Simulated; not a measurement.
# Timings for SeBr2: PBE, PBE0 and more

SeBr2 has 3 atoms, and is taken here with a charge of +1 and with spin multiplicity 2. A run at the PBE0-D4/def2-TZVP level (144 basis functions) finished in 15 s, on 4 threads of an Intel Xeon at 2.5 GHz, building on an earlier run. Every run below took under a minute.

Neighbour distances: Se–Br 2.33 Å. Single points, run with an electronic-structure code. Settings: def2-TZVP (144 functions); unrestricted; no search from other starts; started from an earlier run. Each one ran with 4 threads of an Intel Xeon at 2.5 GHz.

| Method | Energy (hartree) | Wall time |
| --- | --- | --- |
| PBE-D4 | −7548.44549 | 6.0 s |
| r²SCAN-D4 | −7549.51826 | 12 s |
| PBE0-D4 | −7548.67927 | 15 s |

No ratio to PBE-D4 is drawn for r²SCAN-D4 or PBE0-D4, because of a start from an earlier run.

The PBE0-D4 run was launched with `dft run in.yaml --threads 4 --pin off --events-out ev --progress --plain --max-ram 3916MiB`.

Each time is the wall time of a single run on a shared host, where other jobs can slow it. The times of the program are those of a development build of December 2026. The results hold for the settings shown, and need not be converged.
